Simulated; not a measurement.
# C4H8BFO at 3 levels of theory: results, times and hardware

C4H8BFO (SMILES BC1CCOC1F) has 15 atoms, and is taken here as neutral and with spin multiplicity 1. A run at the CCSD(T)/def2-SVP level (138 basis functions) needed 93 s, on 2 threads of an AMD EPYC (Zen 3). Every run below took under five minutes.

Neighbour distances include: C–F 1.41 Å, C–O 1.37 to 1.44 Å, C–C 1.53 to 1.54 Å, B–C 1.57 Å. Single points, run with an electronic-structure code. Each one ran with 2 threads of an AMD EPYC (Zen 3).
- MP2 (def2-TZVPP, 329 functions; 7 frozen orbitals): 28 s; energy −356.48093 hartree, correlation energy −1.24953 hartree
- CCSD(T) (def2-SVP, 138 functions; 7 frozen orbitals): 93 s; energy −355.90579 hartree, correlation energy −1.08644 hartree

No cost ratio is given, since the runs differ in settings.

Another geometry was used too. Neighbour distances include: C–F 1.40 Å, C–O 1.37 to 1.43 Å, C–C 1.53 to 1.54 Å, B–C 1.57 Å. Single point, computed with an electronic-structure code. Settings: def2-SVP (138 functions); no search from other starts. r²SCAN-D4 took 5.7 s on 2 threads of an AMD EPYC (Zen 3). Result: energy −356.65901 hartree, HOMO–LUMO gap 4.43 eV.

The CCSD(T)/def2-SVP run was launched with `dft run input.yaml --threads 2 --pin off --max-ram 5220MiB --events-out events.jsonl --progress --plain --runs-dir runs`.

Times are wall-clock times, each measured once on a host shared with other jobs, which makes it rough. The times of the program are those of a development build of December 2026. Unless noted, its times include a search for a lower state from other starts. Results belong to these settings; their convergence is not shown here.
